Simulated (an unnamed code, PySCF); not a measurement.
# Ge2SiH7Cl: results and run times by method

Ge2SiH7Cl (SMILES [SiH3][GeH]([Cl])[GeH3]) has 11 atoms, and is taken here as neutral and with spin multiplicity 1. A run at the CCSD(T)/def2-SVP level (135 basis functions) finished in 58 s in the unnamed code, on 2 threads of an Intel Xeon at 2.5 GHz (Skylake/Cascade Lake).

Neighbour distances include: Ge–Ge 2.44 Å, Ge–Cl 2.21 Å, Ge–Si 2.40 Å, Ge–H 1.54 to 1.55 Å. Single points, run with the unnamed code. Each run used 2 threads of an Intel Xeon at 2.5 GHz (Skylake/Cascade Lake).
- MP2 (def2-TZVPP, 278 functions; 28 frozen orbitals): 33 s; energy −4904.15349 hartree, correlation energy −0.83669 hartree
- CCSD(T) (def2-SVP, 135 functions; 28 frozen orbitals): 58 s; energy −4903.29219 hartree, correlation energy −0.76776 hartree

No cost ratio is given, since the runs differ in settings.

Another geometry was used too. Neighbour distances include: Ge–Ge 2.42 Å, Ge–Cl 2.13 Å, Ge–Si 2.38 Å, Ge–H 1.50 to 1.55 Å. TDDFT calculation with polarisability, run with PySCF 2.14.0 (with in-house routines). Settings: cc-pVTZ (252 functions); density fitting; continuum solvent, chloroform; PBE0 (6 singlets and 2 triplets; Tamm–Dancoff). Result: lowest singlet excitation 5.85 eV, HOMO–LUMO gap 7.14 eV.

Neighbour distances include: Ge–Ge 2.42 Å, Ge–Cl 2.13 Å, Ge–Si 2.38 Å, Ge–H 1.50 to 1.55 Å. Single point, computed with the unnamed code. Settings: def2-SVP (135 functions); no search from other starts. r²SCAN-D4 took 8.1 s on 2 threads of an Intel Xeon at 2.5 GHz (Skylake/Cascade Lake). Result: energy −4907.12109 hartree, HOMO–LUMO gap 5.72 eV.

The CCSD(T)/def2-SVP run was launched with `dft run input.yaml --threads 2 --pin off --max-ram 5220MiB --events-out events.jsonl --progress --plain --runs-dir runs`.

Times are wall-clock times, each measured once on a host shared with other jobs, which makes it rough. The unnamed code was a development build of December 2026, and later builds may differ in speed. Unless noted, its times include a search for a lower state from other starts. The results hold for the settings shown, and need not be converged.
